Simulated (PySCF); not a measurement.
# What ωB97X-D and PBE0 cost for C8H10F

C8H10F (SMILES C#CC[C+](C)C1CC1F) has 19 atoms, and is taken here with a charge of +1 and with spin multiplicity 1. An NMR calculation at the PBE0/pcSseg-1 level (203 basis functions) needed 68 s in PySCF, on 1 thread of an Intel Xeon at 2.5 GHz. Every run below took under five minutes.

Neighbour distances: C–F 1.32 Å, C–C 1.21 to 1.61 Å, C–H 1.08 to 1.11 Å. TDDFT calculation with polarisability, computed with PySCF 2.14.0 (with in-house routines). Settings: def2-SVPD (263 functions); density fitting; continuum solvent, cyclohexane. ωB97X-D (6 singlets) took 2.2 min on 1 thread of an Intel Xeon at 2.5 GHz. Result: lowest singlet excitation 4.15 eV, HOMO–LUMO gap 8.07 eV.

The geometry is the same as above. NMR calculation, run with PySCF 2.14.0 (with in-house routines). Settings: pcSseg-1 (203 functions); density fitting; continuum solvent, dichloromethane. PBE0 took 68 s on 1 thread of an Intel Xeon at 2.5 GHz. Result: mean C shielding 87.9 ppm, mean H shielding 27.12 ppm, HOMO–LUMO gap 4.77 eV.

Each time is the wall time of a single run on a shared host, where other jobs can slow it. Results belong to these settings; their convergence is not shown here.
